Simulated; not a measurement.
# How long does r²SCAN take for CH3NZn?

CH3NZn has 6 atoms, and is taken here as neutral and with spin multiplicity 1. A run at the r²SCAN-D4/def2-SVP level (74 basis functions) took 3.9 s, on 1 thread of an AMD EPYC (Zen 3). Every run below took under ten seconds.

Neighbour distances: Zn–C 2.33 Å, C–N 1.28 Å, N–H 1.02 Å, C–H 1.09 to 1.10 Å. Single points, computed with an electronic-structure code. Each run used 1 thread of an AMD EPYC (Zen 3).

| Method | Basis | Energy (hartree) | HOMO–LUMO gap (eV) | Wall time | Notes |
| --- | --- | --- | --- | --- | --- |
| r²SCAN-D4 | def2-SVP (74 functions) | −1873.59221 | 3.09 | 3.9 s | no search from other starts |
| HF | STO-3G (31 functions) | −1849.98155 | – | 3.6 s |  |

No ratio is drawn from the two times, since the runs differ in settings.

The r²SCAN-D4/def2-SVP run was launched with `dft run input.yaml --threads 1 --pin off --max-ram 2610MiB --events-out events.jsonl --progress --plain --runs-dir runs`.

Each time is the wall time of a single run on a shared host, where other jobs can slow it. The program was a development build of December 2026, and later builds may differ in speed. Unless noted, its times include a search for a lower state from other starts. The results hold for the settings shown, and need not be converged.
